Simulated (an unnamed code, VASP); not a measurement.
RbCdCO3F at 5 levels of theory: results, times and hardware

The system is a crystal of composition RbCdCO3F. A run at the HSE06 level (7 atoms, 6×6×6 k mesh) finished in 2.4 min in the unnamed code, on 4 threads of an Arm Neoverse V2.

Cell: 7 atoms, space group P-6m2, edges of 5.084, 5.084 and 4.563 Å, angles of 90°, 90° and 120°, 14.59 Å³ per atom. Single points with forces, stress and bands on a path, run with the unnamed code. Settings: a 6×6×6 k mesh; no spin polarisation.

Method  Basis        Gap (eV)  Pressure (GPa)  Largest force (eV/Å)  Wall time  Hardware                                        Notes
LDA     PAW, 420 eV  1.52      −4.0            0.065                 2.9 s      4 threads, Arm Neoverse V2
PBE     PAW, 420 eV  1.79      3.8             0.468                 4.2 s      2 threads, Intel Xeon 6975P-C (Granite Rapids)
r²SCAN  PAW, 500 eV  2.43      0.0             0.000                 6.7 s      4 threads, Arm Neoverse V2
HSE06   PAW, 420 eV  3.58      0.1             0.506                 2.4 min    4 threads, Arm Neoverse V2
PBE0    PAW, 420 eV  4.34      0.0             0.503                 2.4 min    4 threads, Arm Neoverse V2                      also fields on a grid

At the same numerical settings on the same kind of machine, HSE06 took about 50 times as long as LDA. No ratio to LDA is drawn for r²SCAN or PBE0, since the runs differ in settings. The gap is 1.79 eV wider with HSE06 than with PBE.

Starting cell: 7 atoms, space group P-6m2, edges of 5.176, 5.176 and 4.624 Å, angles of 90°, 90° and 120°, 15.33 Å³ per atom. Relaxations of cell and atoms, computed with VASP 6.6.1. Settings: a 6×6×6 k mesh; no spin polarisation. Hardware for each run: 1 MPI rank on an Intel Xeon.

Method  Basis                             Relaxed volume (Å³/atom)  Gap (eV)
LDA     PAW (C, Cd, F, O, Rb_sv), 600 eV  13.80                     1.80
r²SCAN  PAW (C, Cd, F, O, Rb_sv), 660 eV  14.64                     2.40

The HSE06 run was launched with:
    dft run input.yaml --threads 4 --pin off --max-ram 9216MiB --backend cpu --events-out ev --progress --plain --runs-dir out

Times are wall-clock times, each measured once on a shared host, where other jobs can slow it. The unnamed code was a development build of December 2026, and later builds may differ in speed. Gaps are read on the k mesh, which can miss the band edges. Results belong to these settings; their convergence is not shown here.
